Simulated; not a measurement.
C2H7AlS: results and run times by method

C2H7AlS has 11 atoms, and is taken here as neutral and with spin multiplicity 1. A run at the CCSD(T)/def2-TZVPP level (244 basis functions) needed 2.1 min, on 4 threads of an Intel Xeon at 2.5 GHz.

Neighbour distances: Al–S 2.01 Å, Al–C 1.93 Å, C–H 1.09 Å. No bond of normal length joins CH3AlS and CH4, which come within 2.85 Å. The geometry need not be a minimum. Single points, run with an electronic-structure code. Hardware for each run: 4 threads of an Intel Xeon at 2.5 GHz.

Method     Basis                       Energy (hartree)  Correlation energy (hartree)  HOMO–LUMO gap (eV)  Wall time  Notes
BLYP-D4    def2-TZVPP (244 functions)  −721.10101        –                             –                   6.5 s
PBE-D4     def2-TZVPP (244 functions)  −720.71174        –                             –                   7.0 s
B97M-V     def2-TZVPP (244 functions)  −720.97896        –                             –                   16 s
r²SCAN-D4  def2-TZVPP (244 functions)  −721.02867        –                             –                   10 s
HF         STO-3G (35 functions)       −711.05512        –                             –                   0.77 s
B3LYP-D4   def2-TZVPP (244 functions)  −721.19618        –                             –                   9.5 s
PBE0-D4    def2-TZVPP (244 functions)  −720.78132        –                             5.51                8.6 s
ωB97M-V    def2-TZVPP (244 functions)  −721.03633        –                             –                   23 s
B2PLYP     def2-TZVPP (244 functions)  −720.80970        –                             –                   16 s       12 frozen orbitals
MP2        def2-QZVPP (464 functions)  −720.02923        −0.66203                      –                   57 s       12 frozen orbitals
RPA@PBE    def2-TZVPP (244 functions)  −720.37884        −1.07796                      –                   22 s       12 frozen orbitals
CCSD(T)    def2-TZVPP (244 functions)  −720.04255        −0.69713                      –                   2.1 min    12 frozen orbitals

With matching settings and hardware, ωB97M-V/def2-TZVPP took about 3.5 times as long as BLYP-D4/def2-TZVPP, B2PLYP/def2-TZVPP about 2.4 times and CCSD(T)/def2-TZVPP about 20 times. No ratio to BLYP-D4/def2-TZVPP is drawn for B3LYP-D4/def2-TZVPP, MP2/def2-QZVPP or RPA@PBE/def2-TZVPP, because of different settings or possibly different loads on the hosts.

The CCSD(T)/def2-TZVPP run was launched with:
    dft run in.yaml --threads 4 --pin off --events-out ev --progress --plain --max-ram 9574MiB

Each time is the wall time of a single run on a host shared with other jobs, which makes it rough. The program was a development build of December 2026, and later builds may differ in speed. Unless noted, its times include a search for a lower state from other starts. Results belong to these settings; their convergence is not shown here.
